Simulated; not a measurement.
# Timings for ThIrSi3: PBE, PBE0 and more

The system is a crystal of composition ThIrSi3. A run at the PBE0-D4 level (5 atoms, 6×6×6 k mesh) needed 59 s, on 8 threads of an Arm Neoverse V1. Every run below took under five minutes.

Starting cell: 5 atoms, space group I4mm, edges of 5.734 Å, angles of 136.2°, 136.2° and 63.7°, 17.86 Å³ per atom. Relaxations at fixed volume, computed with an electronic-structure code. Settings: an 8×8×8 k mesh; no spin polarisation. Hardware for each run: 8 threads of an Arm Neoverse V1.
- BLYP-D3(BJ) (plane waves to 420 eV with PAW): 10 s; no gap
- PBEsol-D3(BJ) (plane waves to 420 eV with PAW): 10 s; no gap
- r²SCAN+rVV10 (plane waves to 500 eV with PAW): 29 s; no gap

No ratio to BLYP-D3(BJ) is drawn for r²SCAN+rVV10, since the runs differ in settings.

The cell is the same as at the start above. Single points with forces, stress, populations and fields on a grid, computed with an electronic-structure code. Settings: plane waves to 420 eV with PAW; a 6×6×6 k mesh; no spin polarisation. Hardware for each run: 8 threads of an Arm Neoverse V1.
- PBE: 2.0 s; no gap, pressure 0.0 GPa, largest force 0.083 eV/Å
- PBE0-D4 (also DOS): 59 s; no gap, pressure −7.8 GPa, largest force 0.296 eV/Å

No cost ratio is given, since the runs differ in settings.

The PBE0-D4 run was launched with `dft run input.yaml --threads 8 --pin off --max-ram 12288MiB --backend cpu --events-out ev --progress --plain --runs-dir out`.

Times are wall-clock times, each measured once on a shared host, where other jobs can slow it. The times of the program are those of a development build of December 2026. The results hold for the settings shown, and need not be converged.
